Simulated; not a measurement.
# How long does PBE0 take for NaSn2?

NaSn2 has 3 atoms, and is taken here as neutral and with spin multiplicity 2. A run at the PBE0-D4/def2-TZVP level (132 basis functions) took 5.5 s, on 4 threads of an Arm Neoverse V1, building on an earlier run. Every run below took under a minute.

Neighbour distances: Sn–Sn 2.90 Å, Na–Sn 3.81 Å. Single points, run with an electronic-structure code. Settings: def2-TZVP (132 functions); unrestricted; no search from other starts; core potential; started from an earlier run. Hardware for each run: 4 threads of an Arm Neoverse V1.

| Method | Energy (hartree) | Wall time |
| --- | --- | --- |
| PBE-D4 | −590.80969 | 2.9 s |
| r²SCAN-D4 | −591.04402 | 15 s |
| PBE0-D4 | −590.82975 | 5.5 s |

No ratio to PBE-D4 is drawn for r²SCAN-D4 or PBE0-D4, because of a start from an earlier run.

The PBE0-D4 run was launched with `dft run in.yaml --threads 4 --pin off --events-out ev --progress --plain --max-ram 3916MiB`.

Each time is the wall time of a single run on a shared host, where other jobs can slow it. The times of the program are those of a development build of December 2026. Results belong to these settings; their convergence is not shown here.
